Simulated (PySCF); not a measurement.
What PBE0 and B3LYP cost for C5H7BO2

C5H7BO2 (SMILES C=CC1=[O+][BH2-]OC=C1) has 15 atoms, and is taken here as neutral and with spin multiplicity 1. A TDDFT calculation at the B3LYP/def2-SVPD level (222 basis functions) took 32 s in PySCF, on 1 thread of an Arm Neoverse V1. Every run below took under a minute.

Neighbour distances include: C–O 1.27 Å, B–O 1.53 to 1.54 Å, C–C 1.34 to 1.47 Å, C–H 1.09 to 1.10 Å. TDDFT calculation with polarisability, run with PySCF 2.14.0 (with in-house routines). Settings: def2-SVPD (222 functions); density fitting; continuum solvent, benzene. B3LYP (6 singlets) took 32 s on 1 thread of an Arm Neoverse V1. Result: lowest singlet excitation 3.02 eV, HOMO–LUMO gap 3.71 eV.

The geometry is the same as above. NMR calculation, run with PySCF 2.14.0 (with in-house routines). Settings: pcSseg-1 (171 functions); density fitting; continuum solvent, tetrahydrofuran. PBE0 took 19 s on 1 thread of an Arm Neoverse V1. Result: mean C shielding 32.8 ppm, mean H shielding 25.34 ppm, HOMO–LUMO gap 4.25 eV.

Times are wall-clock times, each measured once on a shared host, where other jobs can slow it. Results belong to these settings; their convergence is not shown here.
